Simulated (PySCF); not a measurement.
# C4H10OSi: results and run times by method

C4H10OSi (SMILES [SiH3]CC1CCO1) has 16 atoms, and is taken here as neutral and with spin multiplicity 1. A TDDFT calculation at the PBE0/def2-SVPD level (207 basis functions) took 26 s in PySCF, on 1 thread of an Arm Neoverse V1. Every run below took under a minute.

Neighbour distances include: Si–C 1.90 Å, C–O 1.43 to 1.44 Å, C–C 1.51 to 1.54 Å, Si–H 1.46 to 1.47 Å. TDDFT calculations with polarisability, run with PySCF 2.14.0 (with in-house routines). Settings: density fitting.

| Method | Basis | Lowest singlet excitation (eV) | HOMO–LUMO gap (eV) | Wall time | Hardware | Notes |
| --- | --- | --- | --- | --- | --- | --- |
| OPBE | 6-31++G** (172 functions) | 5.02 | 4.99 | 19 s | 1 thread, Intel Xeon 6975P-C (Granite Rapids) | 1 singlet and 2 triplets; Tamm–Dancoff |
| PBE0 | def2-SVPD (207 functions) | 6.73 | 7.86 | 26 s | 1 thread, Arm Neoverse V1 | 6 singlets and 2 triplets |

No ratio is drawn from the two times, since the runs differ in hardware and settings.

Times are wall-clock times, each measured once on a shared host, where other jobs can slow it. Results belong to these settings; their convergence is not shown here.
